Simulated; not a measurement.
# CH4FSi at 6 levels of theory: results, times and hardware

CH4FSi has 7 atoms, and is taken here as neutral and with spin multiplicity 2. A run at the CCSD(T)/def2-TZVPP level (160 basis functions) took 1.8 min, on 2 threads of an Arm Neoverse V1. Every run below took under five minutes.

Neighbour distances: Si–F 1.62 Å, Si–C 1.85 Å, C–H 1.09 Å, H–H 0.75 Å. No bond of normal length joins CH2FSi and H2, which come within 2.61 Å. Single points, computed with an electronic-structure code. Settings: def2-TZVPP (160 functions); unrestricted. Each one ran with 2 threads of an Arm Neoverse V1.
- PBE-D4: 4.1 s; energy −429.54565 hartree
- r²SCAN-D4: 9.0 s; energy −429.75388 hartree
- B3LYP-D4: 4.4 s; energy −429.88409 hartree
- PBE0-D4: 4.9 s; energy −429.57700 hartree
- ωB97M-V: 17 s; energy −429.77459 hartree
- CCSD(T) (7 frozen orbitals): 1.8 min; energy −429.16172 hartree, correlation energy −0.57083 hartree

No ratio to PBE-D4 is drawn for the higher levels, because of different settings or searches for a lower state. ⟨S²⟩ of the unrestricted determinant reaches 1.00, against 0.75 for a pure spin state.

The CCSD(T) run was launched with `dft run in.yaml --threads 2 --pin off --events-out ev --progress --plain --max-ram 4352MiB`.

Times are wall-clock times, each measured once on a shared host, where other jobs can slow it. The times of the program are those of a development build of December 2026. Unless noted, its times include a search for a lower state from other starts. The results hold for the settings shown, and need not be converged.
